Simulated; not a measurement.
# NbRh3B at 2 levels of theory: results, times and hardware

The system is a crystal of composition NbRh3B. A run at the r²SCAN level (10 atoms, 10×10×5 k mesh) finished in 1.7 min, on 1 thread of an Arm Neoverse V2.

Cell: 10 atoms, space group Pm-3m, edges of 5.816, 5.816 and 8.225 Å, angles of 45°, 45° and 60°, 13.91 Å³ per atom. Single points with forces, stress and populations, run with an electronic-structure code. Settings: a 10×10×5 k mesh; spin-polarised. Hardware for each run: 1 thread of an Arm Neoverse V2.
- PBE (plane waves to 420 eV with PAW): 36 s; no gap, pressure −2.3 GPa
- r²SCAN (plane waves to 500 eV with PAW): 1.7 min; no gap, pressure −6.4 GPa

No cost ratio is given, since the runs differ in settings.

The r²SCAN run was launched with `dft run input.yaml --threads 1 --pin off --max-ram 2560MiB --backend cpu --events-out ev --progress --plain --runs-dir out`.

Each time is the wall time of a single run on a shared host, where other jobs can slow it. The times of the program are those of a development build of December 2026. Some runs may not have reached the lowest state. The results hold for the settings shown, and need not be converged.
